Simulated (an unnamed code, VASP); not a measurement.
# Na12Br7Cl5: results and run times by method

The system is an interface cell of composition Na12Br7Cl5. A run at the HSE06 level (24 atoms, 4×4×1 k mesh) took 9.2 s in the unnamed code, on one NVIDIA GB200 GPU and 8 threads of an Arm Neoverse V2.

Cell: 24 atoms, edges of 3.960, 3.960 and 35.288 Å, angles of 90°. Single points with forces, populations and analysis of states, computed with the unnamed code. Settings: a 4×4×1 k mesh; no spin polarisation. Each run used one NVIDIA GB200 GPU and 8 threads of an Arm Neoverse V2.
- r²SCAN (plane waves to 500 eV with PAW): 2.9 s; gap 5.33 eV, largest force 0.011 eV/Å
- HSE06 (plane waves to 420 eV with PAW): 9.2 s; gap 5.80 eV, largest force 0.009 eV/Å

No ratio is drawn from the two times, since the runs differ in settings.

The cell is the same as above. Single points with forces and stress, computed with VASP 6.6.1. Settings: no spin polarisation.
- PBEsol (plane waves to 400 eV with PAW (Br, Cl, Na_pv); 6×6×1 mesh): gap 4.38 eV, largest force 0.005 eV/Å
- r²SCAN (plane waves to 440 eV with PAW (Br, Cl, Na_pv); 4×4×1 mesh): gap 5.35 eV, largest force 0.041 eV/Å

The HSE06 run was launched with `dft run in.yaml --threads 8 --pin off --max-ram 118750MiB --runs-dir r --events-out ev --progress --plain --backend cuda --devices 0, --max-vram 170GiB`.

Each time is the wall time of a single run on a shared host, where other jobs can slow it. Other jobs may have used the GPU too. The times of the unnamed code are those of a development build of December 2026. Gaps lie between the cell's highest filled and lowest empty level on the k mesh. Results belong to these settings; their convergence is not shown here.
